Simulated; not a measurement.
The cost of calculations on CH3InO

CH3InO has 6 atoms, and is taken here as neutral and with spin multiplicity 1. A run at the CCSD(T)/def2-TZVPP level (154 basis functions) took 9.5 s, on 8 threads of an Arm Neoverse V1. Every run below took under ten seconds.

Neighbour distances: In–O 2.00 Å, C–O 1.39 Å, C–H 1.10 Å. The geometry need not be a minimum. Single points, computed with an electronic-structure code. Settings: core potential. Hardware for each run: 8 threads of an Arm Neoverse V1.

Method     Basis                       Energy (hartree)  Correlation energy (hartree)  HOMO–LUMO gap (eV)  Wall time  Notes
BLYP-D4    def2-TZVPP (154 functions)  −305.28700        –                             –                   0.60 s
PBE-D4     def2-TZVPP (154 functions)  −305.21668        –                             –                   0.55 s
B97M-V     def2-TZVPP (154 functions)  −305.32053        –                             –                   2.3 s
r²SCAN-D4  def2-TZVPP (154 functions)  −305.35016        –                             –                   1.2 s
B3LYP-D4   def2-TZVPP (154 functions)  −305.42530        –                             –                   0.80 s
PBE0-D4    def2-TZVPP (154 functions)  −305.21353        –                             5.50                0.75 s
ωB97M-V    def2-TZVPP (154 functions)  −305.24218        –                             –                   2.2 s
B2PLYP     def2-TZVPP (154 functions)  −305.04668        –                             –                   1.2 s      6 frozen orbitals
MP2        def2-QZVPP (286 functions)  −304.67147        −0.90574                      –                   3.0 s      6 frozen orbitals
RPA@PBE    def2-TZVPP (154 functions)  −304.75135        −1.03844                      –                   1.5 s      6 frozen orbitals
CCSD(T)    def2-TZVPP (154 functions)  −304.47543        −0.71675                      –                   9.5 s      6 frozen orbitals

With matching settings and hardware, B2PLYP/def2-TZVPP took about 0.55 times as long as B97M-V/def2-TZVPP, RPA@PBE/def2-TZVPP about 0.66 times and CCSD(T)/def2-TZVPP about 4.2 times. A ratio under one can come from fewer iterations or a quieter host. No ratio to B97M-V/def2-TZVPP is drawn for B3LYP-D4/def2-TZVPP, PBE0-D4/def2-TZVPP or MP2/def2-QZVPP, because of different settings or a very short run.

The CCSD(T)/def2-TZVPP run was launched with:
    dft run in.yaml --threads 8 --pin off --events-out ev --progress --plain --max-ram 19148MiB

Each time is the wall time of a single run on a host shared with other jobs, which makes it rough. The program was a development build of December 2026, and later builds may differ in speed. Unless noted, its times include a search for a lower state from other starts. Results belong to these settings; their convergence is not shown here.
